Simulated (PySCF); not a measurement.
# C8H10Si: results and run times by method

C8H10Si (SMILES c1ccc([SiH]2CC2)cc1) has 19 atoms, and is taken here as neutral and with spin multiplicity 1. An NMR calculation at the PBE0/pcSseg-1 level (210 basis functions) needed 67 s in PySCF, on 1 thread of an Arm Neoverse N1. Every run below took under five minutes.

Neighbour distances: Si–C 1.86 Å, C–C 1.39 to 1.54 Å, Si–H 1.49 Å, C–H 1.09 to 1.10 Å. NMR calculations, computed with PySCF 2.14.0 (with in-house routines). Settings: pcSseg-1 (210 functions); density fitting. Each one ran with 1 thread of an Arm Neoverse N1.
- PBE: 89 s; mean C shielding 79.6 ppm, mean H shielding 26.84 ppm, HOMO–LUMO gap 3.80 eV
- PBE0 (continuum solvent, methanol): 67 s; mean C shielding 82.7 ppm, mean H shielding 26.69 ppm, HOMO–LUMO gap 5.65 eV

No ratio is drawn from the two times, since the runs differ in settings.

Times are wall-clock times, each measured once on a shared host, where other jobs can slow it. Results belong to these settings; their convergence is not shown here.
